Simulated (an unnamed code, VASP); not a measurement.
# LiBi2P3O11 at 2 levels of theory: results, times and hardware

The system is a periodic cell of composition LiBi2P3O11. A run at the r²SCAN level (34 atoms, 3×3×3 k mesh) took 2.1 min in the unnamed code, on 1 thread of an Intel Xeon 6975P-C (Granite Rapids).

Cell: 34 atoms, space group C2, edges of 7.891, 7.891 and 9.635 Å, angles of 112.7°, 112.7° and 73.8°, 14.84 Å³ per atom. Single points with forces, stress, populations and field gradients, run with the unnamed code. Settings: a 3×3×3 k mesh; no spin polarisation. Each run used 1 thread of an Intel Xeon 6975P-C (Granite Rapids).
- PBE (plane waves to 420 eV with PAW): 72 s; gap 3.52 eV, pressure 0.7 GPa, largest force 0.211 eV/Å
- r²SCAN (plane waves to 500 eV with PAW; also fields on a grid): 2.1 min; gap 3.93 eV, pressure −3.7 GPa, largest force 0.711 eV/Å

No cost ratio is given, since the runs differ in settings.

The cell is the same as above. Single point with forces, stress and field gradients, run with VASP 6.6.1. Settings: plane waves to 720 eV with PAW (Bi_d, Li_sv, O, P); a 3×3×3 k mesh; no spin polarisation. r²SCAN result: gap 3.93 eV, pressure −4.3 GPa, largest force 0.844 eV/Å.

The forces show that the atoms are well away from equilibrium.

The r²SCAN (unnamed code) run was launched with `dft run input.yaml --threads 1 --pin off --max-ram 2560MiB --backend cpu --events-out ev --progress --plain --runs-dir out`.

Times are wall-clock times, each measured once on a host shared with other jobs, which makes it rough. The unnamed code was a development build of December 2026, and later builds may differ in speed. Gaps are read on the k mesh, which can miss the band edges. The results hold for the settings shown, and need not be converged.
